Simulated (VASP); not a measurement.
# What PBE and HSE06 cost for Cu2O

The system is a crystal of composition Cu2O. A run at the HSE06 level (3 atoms, 5×5×3 k mesh) needed 18 min in VASP, with 1 MPI rank on an AMD EPYC 7R13 (Zen 3).

Cell: 3 atoms, space group P4/mmm, edges of 2.974, 2.974 and 5.294 Å, angles of 90°, 15.61 Å³ per atom. Single points with forces and stress, run with VASP 6.6.1. Settings: plane waves to 520 eV with PAW (Cu, O); no spin polarisation.

| Method | k mesh | Gap (eV) | Pressure (GPa) | Largest force (eV/Å) | Wall time | Hardware |
| --- | --- | --- | --- | --- | --- | --- |
| PBE | 9×9×5 | none | 77.3 | 26.167 | 44 s | 1 MPI rank, Intel Xeon Platinum 8488C (Sapphire Rapids) |
| HSE06 | 5×5×3 | none | 77.6 | 25.414 | 18 min | 1 MPI rank, AMD EPYC 7R13 (Zen 3) |

No ratio is drawn from the two times, since the runs differ in hardware and settings. The forces show that the atoms are well away from equilibrium. The time of HSE06 includes a first step with PBE, which took 9.5 s.

Each step of the HSE06 run was launched with `mpirun -np 1 vasp_std > vasp.out`.

Times are wall-clock times, each measured once on a host shared with other jobs, which makes it rough. The results hold for the settings shown, and need not be converged.
